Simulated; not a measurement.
# How long does r²SCAN take for ZnF2?

The system is a crystal of composition ZnF2. A run at the r²SCAN level (12 atoms, 6×6×4 k mesh) took 5.4 min, on 1 thread of an Arm Neoverse V1. Every run below took under ten minutes.

Cell: 12 atoms, space group P6_3/mmc, edges of 6.262, 6.262 and 10.225 Å, angles of 90°, 90° and 120°, 28.94 Å³ per atom. Single points with forces and stress, run with an electronic-structure code. Settings: no spin polarisation. Hardware for each run: 1 thread of an Arm Neoverse V1.

| Method | Basis | k mesh | Gap (eV) | Pressure (GPa) | Wall time | Notes |
| --- | --- | --- | --- | --- | --- | --- |
| PBE | PAW, 420 eV | 3×3×2 | 4.30 | 0.0 | 8.4 s |  |
| r²SCAN | PAW, 500 eV | 6×6×4 | 5.07 | −1.6 | 5.4 min | also bands on a path, DOS and populations |

No ratio is drawn from the two times, since the runs differ in settings.

Starting cell: 6 atoms, space group P6_3/mmc, edges of 2.944, 2.944 and 10.575 Å, angles of 90°, 90° and 120°, 13.23 Å³ per atom. Relaxation of cell and atoms, computed with an electronic-structure code. Further output: fields on a grid. Settings: plane waves to 500 eV with PAW; a 12×12×2 k mesh; no spin polarisation. r²SCAN+rVV10 took 86 s on 2 threads of an Arm Neoverse V1. Result: relaxed volume 11.61 Å³/atom, gap 3.89 eV.

The r²SCAN run was launched with `dft run input.yaml --threads 1 --pin off --max-ram 2560MiB --backend cpu --events-out ev --progress --plain --runs-dir out`.

Times are wall-clock times, each measured once on a host shared with other jobs, which makes it rough. The program was a development build of December 2026, and later builds may differ in speed. Gaps are read on the k mesh, which can miss the band edges. The results hold for the settings shown, and need not be converged.
